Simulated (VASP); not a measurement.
# The cost of calculations on UGe3

The system is a crystal of composition UGe3. A run at the HSE06 level (4 atoms, 3×3×3 k mesh) took 30 min in VASP, with 1 MPI rank on an Intel Xeon Platinum 8375C (Ice Lake).

Cell: 4 atoms, space group Pm-3m, edges of 4.225 Å, angles of 90°, 18.86 Å³ per atom. Single points, run with VASP 6.6.1. Settings: no spin polarisation. Hardware for each run: 1 MPI rank on an Intel Xeon Platinum 8375C (Ice Lake).

| Method | Basis | k mesh | Gap (eV) | Pressure (GPa) | Wall time | Notes |
| --- | --- | --- | --- | --- | --- | --- |
| PBE | PAW (Ge_d, U), 500 eV | 6×6×6 | none | −1.8 | 39 s | also fields on a grid |
| HSE06 | PAW (Ge_d, U), 410 eV | 3×3×3 | none | −3.2 | 30 min |  |

No ratio is drawn from the two times, since the runs differ in settings. The time of HSE06 includes a first step with PBE, which took 10 s.

Each step of the HSE06 run was launched with `mpirun -np 1 vasp_std > vasp.out`.

Times are wall-clock times, each measured once on a host shared with other jobs, which makes it rough. The 3×3×3 mesh is coarse, and a denser one would cost more. Results belong to these settings; their convergence is not shown here.
